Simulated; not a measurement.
# C8H7: results and run times by method

C8H7 (SMILES C#CC1=C[CH+]CC=C1) has 15 atoms, and is taken here with a charge of +1 and with spin multiplicity 3, which need not be its ground state. A run at the PBE0/def2-SVPD level (216 basis functions) finished in 33 s, on 4 threads of an Arm Neoverse V1. Every run below took under a minute.

Neighbour distances: C–C 1.23 to 1.47 Å, C–H 1.09 to 1.12 Å. Single point, computed with an electronic-structure code. Settings: def2-SVPD (216 functions); unrestricted. PBE0 took 33 s on 4 threads of an Arm Neoverse V1. Result: energy −308.02135 hartree.

Another geometry was used too. Neighbour distances: C–C 1.21 to 1.46 Å, C–H 1.05 to 1.10 Å. Single point, run with an electronic-structure code. Settings: def2-SVP (147 functions); unrestricted; no search from other starts. r²SCAN-D4 took 6.0 s on 4 threads of an Arm Neoverse V1. Result: energy −308.19839 hartree.

The PBE0/def2-SVPD run was launched with `dft run input.yaml --threads 4 --pin off --max-ram 7830MiB --events-out events.jsonl --progress --plain --runs-dir runs`.

Each time is the wall time of a single run on a shared host, where other jobs can slow it. The program was a development build of December 2026, and later builds may differ in speed. Unless noted, its times include a search for a lower state from other starts. Results belong to these settings; their convergence is not shown here.
